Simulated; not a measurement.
# Timings for CFGeO2: r²SCAN, CCSD(T) and more

CFGeO2 has 5 atoms, and is taken here as neutral and with spin multiplicity 2. A run at the CCSD(T)/def2-SVP level (88 basis functions) needed 19 s, on 1 thread of an Intel Xeon Platinum 8488C (Sapphire Rapids).

Neighbour distances: Ge–O 2.13 Å, Ge–C 2.43 Å, C–F 1.31 Å, C–O 1.25 Å. Single points, computed with an electronic-structure code. Settings: unrestricted. Each run used 1 thread of an Intel Xeon Platinum 8488C (Sapphire Rapids).

| Method | Basis | Energy (hartree) | Correlation energy (hartree) | Dipole (D) | Wall time | Notes |
| --- | --- | --- | --- | --- | --- | --- |
| PBE0 | def2-TZVPD (211 functions) | −2364.98446 | – | 1.53 | 22 s | also forces |
| MP2 | def2-TZVPP (172 functions) | −2363.60973 | −1.05969 | – | 22 s | 13 frozen orbitals |
| CCSD(T) | def2-SVP (88 functions) | −2362.81380 | −0.88575 | – | 19 s | 13 frozen orbitals |

No ratio to PBE0/def2-TZVPD is drawn for MP2/def2-TZVPP or CCSD(T)/def2-SVP, since the runs differ in settings.

Another geometry was used too. Neighbour distances: Ge–O 2.07 Å, Ge–C 2.36 Å, C–F 1.32 Å, C–O 1.24 Å. Single point, computed with an electronic-structure code. Settings: def2-SVP (88 functions); unrestricted; no search from other starts. r²SCAN-D4 took 3.0 s on 1 thread of an Intel Xeon Platinum 8488C (Sapphire Rapids). Result: energy −2364.79270 hartree.

The CCSD(T)/def2-SVP run was launched with `dft run input.yaml --threads 1 --pin off --max-ram 2610MiB --events-out events.jsonl --progress --plain --runs-dir runs`.

Each time is the wall time of a single run on a shared host, where other jobs can slow it. The program was a development build of December 2026, and later builds may differ in speed. Unless noted, its times include a search for a lower state from other starts. The results hold for the settings shown, and need not be converged.
